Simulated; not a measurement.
# How long does HSE06 take for Mo24Te47?

The system is a supercell of composition Mo24Te47 with a charge of +2 per cell. A run at the HSE06 level (71 atoms, 1×1×1 shifted k mesh) finished in 49 s, on one NVIDIA H100 GPU and 4 threads of an AMD EPYC 7R13 (Zen 3), building on an earlier run.

Cell: 71 atoms, edges of 12.031, 12.031 and 13.773 Å, angles of 90°, 90° and 120°, 24.32 Å³ per atom. Single points with forces, run with an electronic-structure code. Settings: no spin polarisation. Each run used one NVIDIA H100 GPU and 4 threads of an AMD EPYC 7R13 (Zen 3).
- PBE (plane waves to 420 eV with PAW (an earlier set); 2×2×2 shifted mesh; started from an earlier run; also populations and analysis of states): 18 s; no gap, largest force 0.130 eV/Å
- r²SCAN (plane waves to 500 eV with PAW (an earlier set); 2×2×2 shifted mesh): 16 s; no gap, largest force 0.302 eV/Å
- HSE06 (plane waves to 420 eV with PAW (an earlier set); 1×1×1 shifted mesh; started from an earlier run; also populations and analysis of states): 49 s; largest force 0.581 eV/Å

No ratio to PBE is drawn for r²SCAN or HSE06, since the runs differ in settings. At one k point in this cell, the results of HSE06 may be off.

Each time is the wall time of a single run on a host shared with other jobs, which makes it rough. Other jobs may have used the GPU too. The program was a development build of December 2026, and later builds may differ in speed. Results belong to these settings; their convergence is not shown here.
